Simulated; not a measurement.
# The cost of calculations on AlBSiNH3

AlBSiNH3 has 7 atoms, and is taken here as neutral and with spin multiplicity 1. A run at the r²SCAN-D4/def2-SVP level (79 basis functions) took 0.71 s, on 2 threads of an Intel Xeon 6975P-C (Granite Rapids). Every run below took under ten seconds.

Neighbour distances include: Al–Si 2.49 Å, Si–N 1.87 Å, Al–N 1.83 Å, B–Si 1.94 Å. Single points, computed with an electronic-structure code. Each run used 2 threads of an Intel Xeon 6975P-C (Granite Rapids).

| Method | Basis | Energy (hartree) | HOMO–LUMO gap (eV) | Wall time | Notes |
| --- | --- | --- | --- | --- | --- |
| r²SCAN-D4 | def2-SVP (79 functions) | −612.98512 | 2.84 | 0.71 s | no search from other starts |
| HF | STO-3G (31 functions) | −604.45771 | – | 0.14 s |  |

No ratio is drawn from the two times, since the runs differ in settings.

The r²SCAN-D4/def2-SVP run was launched with `dft run input.yaml --threads 2 --pin off --max-ram 4350MiB --events-out events.jsonl --progress --plain --runs-dir runs`.

Each time is the wall time of a single run on a shared host, where other jobs can slow it. The times of the program are those of a development build of December 2026. Unless noted, its times include a search for a lower state from other starts. Results belong to these settings; their convergence is not shown here.
